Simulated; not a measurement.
# What HF and r²SCAN cost for C2H3BrF

C2H3BrF (SMILES FC[CH-]Br) has 7 atoms, and is taken here with a charge of −1 and with spin multiplicity 1. A run at the r²SCAN-D4/def2-SVPD level (128 basis functions) took 2.9 s, on 2 threads of an Arm Neoverse V1.

Neighbour distances: C–Br 2.02 Å, C–F 1.40 Å, C–C 1.52 Å, C–H 1.10 to 1.12 Å. Single points, run with an electronic-structure code. Hardware for each run: 2 threads of an Arm Neoverse V1.
- r²SCAN-D4 (def2-SVPD, 128 functions; no search from other starts): 2.9 s; energy −2751.45259 hartree
- HF (STO-3G, 36 functions): 0.17 s; energy −2719.04268 hartree

No ratio is drawn from the two times, since the runs differ in settings.

The r²SCAN-D4/def2-SVPD run was launched with `dft run input.yaml --threads 2 --pin off --max-ram 4350MiB --events-out events.jsonl --progress --plain --runs-dir runs`.

Times are wall-clock times, each measured once on a shared host, where other jobs can slow it. The program was a development build of December 2026, and later builds may differ in speed. Unless noted, its times include a search for a lower state from other starts. The results hold for the settings shown, and need not be converged.
